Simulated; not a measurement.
# How long does PBE0 take for In2N2?

In2N2 has 4 atoms, and is taken here as neutral and with spin multiplicity 3, which need not be its ground state. A run at the PBE0-D4/def2-TZVPD level (186 basis functions) finished in 3.3 s, on 4 threads of an Intel Xeon 6975P-C (Granite Rapids).

Neighbour distances: In–N 2.39 to 2.40 Å, N–N 1.21 Å. Single points, computed with an electronic-structure code. Settings: def2-TZVPD (186 functions); unrestricted; no search from other starts; core potential. Hardware for each run: 4 threads of an Intel Xeon 6975P-C (Granite Rapids).

| Method | Energy (hartree) | Wall time | Notes |
| --- | --- | --- | --- |
| PBE-D4 | −489.70407 | 2.3 s | started from an earlier run |
| r²SCAN-D4 | −489.88595 | 4.2 s | started from an earlier run |
| PBE0-D4 | −489.67443 | 3.3 s |  |

No ratio to PBE-D4 is drawn for r²SCAN-D4 or PBE0-D4, because of different settings or a start from an earlier run.

The PBE0-D4 run was launched with `dft run in.yaml --threads 4 --pin off --events-out ev --progress --plain --max-ram 4787MiB`.

Times are wall-clock times, each measured once on a shared host, where other jobs can slow it. The program was a development build of December 2026, and later builds may differ in speed. The results hold for the settings shown, and need not be converged.
